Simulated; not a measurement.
# What PBE and r²SCAN cost for RuGa

The system is a crystal of composition RuGa. A relaxation of cell and atoms at the r²SCAN level (2 atoms, 18×18×18 k mesh) needed 82 s, on 1 thread of an Arm Neoverse V1. Every run below took under five minutes.

Starting cell: 2 atoms, space group Pm-3m, edges of 3.028 Å, angles of 90°, 13.88 Å³ per atom. Relaxation of cell and atoms, run with an electronic-structure code. Settings: plane waves to 500 eV with PAW; an 18×18×18 k mesh; no spin polarisation. r²SCAN took 82 s on 1 thread of an Arm Neoverse V1. Result: relaxed volume 13.48 Å³/atom, no gap.

Starting cell: 2 atoms, space group Pm-3m, edges of 3.001 Å, angles of 90°, 13.52 Å³ per atom. Relaxation of cell and atoms, computed with an electronic-structure code. Settings: plane waves to 420 eV with PAW; a 6×6×6 k mesh; no spin polarisation. PBE took 4.1 s on 1 thread of an Arm Neoverse V1. Result: relaxed volume 13.88 Å³/atom, no gap.

The r²SCAN run was launched with `dft run input.yaml --threads 1 --pin off --max-ram 2560MiB --backend cpu --events-out ev --progress --plain --runs-dir out`.

Each time is the wall time of a single run on a shared host, where other jobs can slow it. The program was a development build of December 2026, and later builds may differ in speed. The results hold for the settings shown, and need not be converged.
